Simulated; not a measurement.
# What PBE and PBE0 cost for Si2H6S

Si2H6S has 9 atoms, and is taken here as neutral and with spin multiplicity 3, which need not be its ground state. A run at the PBE0-D4/def2-TZVP level (147 basis functions) took 4.6 s, on 2 threads of an Arm Neoverse V2. Every run below took under ten seconds.

Neighbour distances: Si–S 2.15 Å, Si–H 1.49 to 1.50 Å. Single points, run with an electronic-structure code. Settings: def2-TZVP (147 functions); unrestricted; no search from other starts. Hardware for each run: 2 threads of an Arm Neoverse V2.

| Method | Energy (hartree) | Wall time | Notes |
| --- | --- | --- | --- |
| PBE-D4 | −980.18128 | 3.3 s | started from an earlier run |
| r²SCAN-D4 | −980.56970 | 7.5 s | started from an earlier run |
| PBE0-D4 | −980.26660 | 4.6 s |  |

No ratio to PBE-D4 is drawn for r²SCAN-D4 or PBE0-D4, because of different settings or a start from an earlier run.

The PBE0-D4 run was launched with `dft run in.yaml --threads 2 --pin off --events-out ev --progress --plain --max-ram 4352MiB`.

Times are wall-clock times, each measured once on a host shared with other jobs, which makes it rough. The program was a development build of December 2026, and later builds may differ in speed. Results belong to these settings; their convergence is not shown here.
